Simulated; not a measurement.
# Timings for B2H4Se: PBE, CCSD(T) and more

B2H4Se has 7 atoms, and is taken here as neutral and with spin multiplicity 1. A run at the CCSD(T)/def2-TZVPP level (166 basis functions) needed 29 s, on 2 threads of an Intel Xeon Platinum 8259CL (Cascade Lake). Every run below took under a minute.

Neighbour distances: B–Se 1.74 Å, B–B 1.67 Å, B–H 1.20 to 1.35 Å. Single points, computed with an electronic-structure code. Settings: def2-TZVPP (166 functions). Hardware for each run: 2 threads of an Intel Xeon Platinum 8259CL (Cascade Lake).

| Method | Energy (hartree) | Correlation energy (hartree) | HOMO–LUMO gap (eV) | Wall time | Notes |
| --- | --- | --- | --- | --- | --- |
| PBE-D4 | −2453.18738 | – | – | 1.6 s |  |
| r²SCAN-D4 | −2453.58721 | – | – | 2.7 s |  |
| B3LYP-D4 | −2453.68851 | – | – | 3.2 s |  |
| PBE0-D4 | −2453.27532 | – | 5.95 | 2.3 s |  |
| ωB97M-V | −2453.45513 | – | – | 7.0 s |  |
| CCSD(T) | −2452.05362 | −0.55725 | – | 29 s | 11 frozen orbitals |

With matching settings and hardware, r²SCAN-D4 took about 1.6 times as long as PBE-D4, ωB97M-V about 4.2 times and CCSD(T) about 17 times.

The CCSD(T) run was launched with `dft run in.yaml --threads 2 --pin off --events-out ev --progress --plain --max-ram 4352MiB`.

Each time is the wall time of a single run on a host shared with other jobs, which makes it rough. The program was a development build of December 2026, and later builds may differ in speed. Unless noted, its times include a search for a lower state from other starts. Results belong to these settings; their convergence is not shown here.
